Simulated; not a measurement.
# ZrGeCl3 at 2 levels of theory: results, times and hardware

The system is a periodic cell of composition ZrGeCl3. A run at the r²SCAN level (5 atoms, 6×6×6 k mesh) finished in 3.3 min, on 1 thread of an Arm Neoverse N1.

Starting cell: 5 atoms, space group P1, edges of 5.009, 5.086 and 5.486 Å, angles of 96.5°, 103.1° and 92.6°, 26.98 Å³ per atom. Relaxation of cell and atoms, run with an electronic-structure code. Settings: plane waves to 420 eV with PAW; a 6×6×6 k mesh; no spin polarisation. PBE took 18 min on 1 thread of an Arm Neoverse N1. Result: relaxed volume 26.41 Å³/atom, no gap.

Another cell: 5 atoms, space group P1, edges of 5.053, 5.090 and 5.315 Å, angles of 95.4°, 103.3° and 93.2°, 26.41 Å³ per atom. Single point with forces and stress, computed with an electronic-structure code. Settings: plane waves to 500 eV with PAW; a 6×6×6 k mesh; no spin polarisation. r²SCAN took 3.3 min on 1 thread of an Arm Neoverse N1. Result: no gap, pressure −0.7 GPa, largest force 0.175 eV/Å.

The r²SCAN run was launched with `dft run input.yaml --threads 1 --pin off --max-ram 2560MiB --backend cpu --events-out ev --progress --plain --runs-dir out`.

Each time is the wall time of a single run on a shared host, where other jobs can slow it. The times of the program are those of a development build of December 2026. The results hold for the settings shown, and need not be converged.
